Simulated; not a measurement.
# How long does HSE06 take for Al47HO72?

The system is a supercell of composition Al47HO72 with a charge of −1 per cell. A run at the HSE06 level (120 atoms, 1×1×1 shifted k mesh) finished in 56 s, on one NVIDIA GB200 GPU and 8 threads of an Arm Neoverse V2.

Cell: 120 atoms, edges of 9.548, 9.548 and 13.014 Å, angles of 90°, 90° and 120°, 8.56 Å³ per atom. Single point with forces, populations and analysis of states, computed with an electronic-structure code. Settings: plane waves to 420 eV with PAW; a 1×1×1 shifted k mesh; spin-polarised; symmetry off. HSE06 took 56 s on one NVIDIA GB200 GPU and 8 threads of an Arm Neoverse V2. Result: gap 0.49 eV, largest force 0.831 eV/Å, net moment 1.00 μB.

At one k point in this cell, the results of HSE06 may be off. The forces show that the atoms are well away from equilibrium.

Starting cell: 120 atoms, edges of 9.548, 9.548 and 13.014 Å, angles of 90°, 90° and 120°, 8.56 Å³ per atom. Its atoms' positions may differ from those above. Relaxation of the atoms, run with an electronic-structure code. Further output: populations. Settings: plane waves to 420 eV with PAW; a 1×1×1 shifted k mesh; spin-polarised; symmetry off. PBEsol took 22 s on one NVIDIA GB200 GPU and 8 threads of an Arm Neoverse V2. Result: gap 0.05 eV, net moment 1.00 μB.

The HSE06 run was launched with `dft run in.yaml --threads 8 --pin off --max-ram 118750MiB --runs-dir r --events-out ev --progress --plain --backend cuda --devices 0, --max-vram 170GiB`.

Times are wall-clock times, each measured once on a shared host, where other jobs can slow it. Other jobs may have used the GPU too. The times of the program are those of a development build of December 2026. With spin, its times can include a search for a lower state. Gaps lie between the cell's highest filled and lowest empty level on the k mesh. The 1×1×1 mesh is coarse, and a denser one would cost more. The results hold for the settings shown, and need not be converged.
